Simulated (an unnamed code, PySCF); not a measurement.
# The cost of calculations on C4H9B

C4H9B (SMILES BCC(=C)C) has 14 atoms, and is taken here as neutral and with spin multiplicity 1.

Neighbour distances: C–C 1.32 to 1.50 Å, B–C 1.57 Å, C–H 1.08 to 1.10 Å, B–H 1.17 Å. Single points, run with the unnamed code. Each run used 2 threads of an Arm Neoverse V1.
- r²SCAN-D4 (def2-SVP, 115 functions; no search from other starts): 2.0 s; energy −182.38558 hartree
- HF (STO-3G, 34 functions): 0.16 s; energy −179.18381 hartree

No ratio is drawn from the two times, since the runs differ in settings.

Another geometry was used too. Neighbour distances: C–C 1.32 to 1.51 Å, B–C 1.57 Å, C–H 1.08 to 1.10 Å, B–H 1.17 Å. NMR calculation, computed with PySCF 2.14.0 (with in-house routines). Settings: pcSseg-1 (130 functions); density fitting; PBE0. Result: mean C shielding 101.4 ppm, mean H shielding 27.43 ppm, HOMO–LUMO gap 5.60 eV.

The r²SCAN-D4/def2-SVP run was launched with `dft run input.yaml --threads 2 --pin off --max-ram 4350MiB --events-out events.jsonl --progress --plain --runs-dir runs`.

Each time is the wall time of a single run on a host shared with other jobs, which makes it rough. The unnamed code was a development build of December 2026, and later builds may differ in speed. Unless noted, its times include a search for a lower state from other starts. The results hold for the settings shown, and need not be converged.
